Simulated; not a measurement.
# C2H6AlFO at 3 levels of theory: results, times and hardware

C2H6AlFO has 11 atoms, and is taken here as neutral and with spin multiplicity 1. A run at the CCSD(T)/def2-SVP level (104 basis functions) finished in 13 s, on 2 threads of an AMD EPYC 7R43 (Zen 3). Every run below took under a minute.

Neighbour distances include: Al–F 2.05 Å, Al–O 1.72 Å, Al–C 1.95 to 1.97 Å, C–F 1.53 Å. Single points, run with an electronic-structure code. Hardware for each run: 2 threads of an AMD EPYC 7R43 (Zen 3).

| Method | Basis | Energy (hartree) | Correlation energy (hartree) | Wall time | Notes |
| --- | --- | --- | --- | --- | --- |
| MP2 | def2-TZVPP (250 functions) | −496.53599 | −0.92367 | 7.5 s | 9 frozen orbitals |
| CCSD(T) | def2-SVP (104 functions) | −495.99912 | −0.78367 | 13 s | 9 frozen orbitals |

No cost ratio is given, since the runs differ in settings.

Another geometry was used too. Neighbour distances include: Al–F 2.05 Å, Al–O 1.64 Å, Al–C 1.98 to 2.00 Å, C–F 1.48 Å. Single point, run with an electronic-structure code. Settings: def2-SVP (104 functions); no search from other starts. r²SCAN-D4 took 2.4 s on 2 threads of an AMD EPYC 7R43 (Zen 3). Result: energy −496.93097 hartree, HOMO–LUMO gap 6.46 eV.

The CCSD(T)/def2-SVP run was launched with `dft run input.yaml --threads 2 --pin off --max-ram 5220MiB --events-out events.jsonl --progress --plain --runs-dir runs`.

Times are wall-clock times, each measured once on a shared host, where other jobs can slow it. The times of the program are those of a development build of December 2026. Unless noted, its times include a search for a lower state from other starts. Results belong to these settings; their convergence is not shown here.
